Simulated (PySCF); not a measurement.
C2H11AlN2Si2 at 3 levels of theory: results, times and hardware

C2H11AlN2Si2 has 18 atoms, and is taken here as neutral and with spin multiplicity 1. An NMR calculation at the PBE0/pcSseg-1 level (195 basis functions) took 44 s in PySCF, on 1 thread of an Arm Neoverse V1. Every run below took under a minute.

Neighbour distances include: Al–Si 2.86 Å, Si–N 1.72 to 1.74 Å, Al–N 1.85 to 1.99 Å, C–N 1.15 Å. NMR calculations, computed with PySCF 2.14.0 (with in-house routines). Settings: density fitting. Hardware for each run: 1 thread of an Arm Neoverse V1.

Method  Basis                      Mean C shielding (ppm)  Mean H shielding (ppm)  HOMO–LUMO gap (eV)  Wall time  Notes
PBE     cc-pVDZ (165 functions)    133.4                   27.50                   2.95                36 s
PBE0    pcSseg-1 (195 functions)   117.9                   27.67                   5.27                44 s       also field gradients and fields on a grid
ωB97X   6-31++G** (204 functions)  138.7                   27.98                   9.40                37 s

No ratio to PBE/cc-pVDZ is drawn for PBE0/pcSseg-1 or ωB97X/6-31++G**, since the runs differ in settings.

Times are wall-clock times, each measured once on a shared host, where other jobs can slow it. Results belong to these settings; their convergence is not shown here.
